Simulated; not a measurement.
CH7NO2Si: results and run times by method

CH7NO2Si (SMILES C=O.NO[SiH3]) has 12 atoms, and is taken here as neutral and with spin multiplicity 1. A run at the r²SCAN-D4/def2-SVP level (109 basis functions) took 2.1 s, on 2 threads of an Arm Neoverse V1. Every run below took under ten seconds.

Neighbour distances include: Si–O 1.65 Å, N–O 1.42 Å, C–O 1.21 Å, Si–H 1.45 to 1.46 Å. No bond of normal length joins CH2O and SiNH5O, which come within 2.16 Å. Single points, run with an electronic-structure code. Each run used 2 threads of an Arm Neoverse V1.

Method     Basis                     Energy (hartree)  Wall time  Notes
r²SCAN-D4  def2-SVP (109 functions)  −536.48387        2.1 s      no search from other starts
HF         STO-3G (36 functions)     −528.38754        0.18 s

No ratio is drawn from the two times, since the runs differ in settings.

The r²SCAN-D4/def2-SVP run was launched with:
    dft run input.yaml --threads 2 --pin off --max-ram 4350MiB --events-out events.jsonl --progress --plain --runs-dir runs

Times are wall-clock times, each measured once on a shared host, where other jobs can slow it. The times of the program are those of a development build of December 2026. Unless noted, its times include a search for a lower state from other starts. The results hold for the settings shown, and need not be converged.
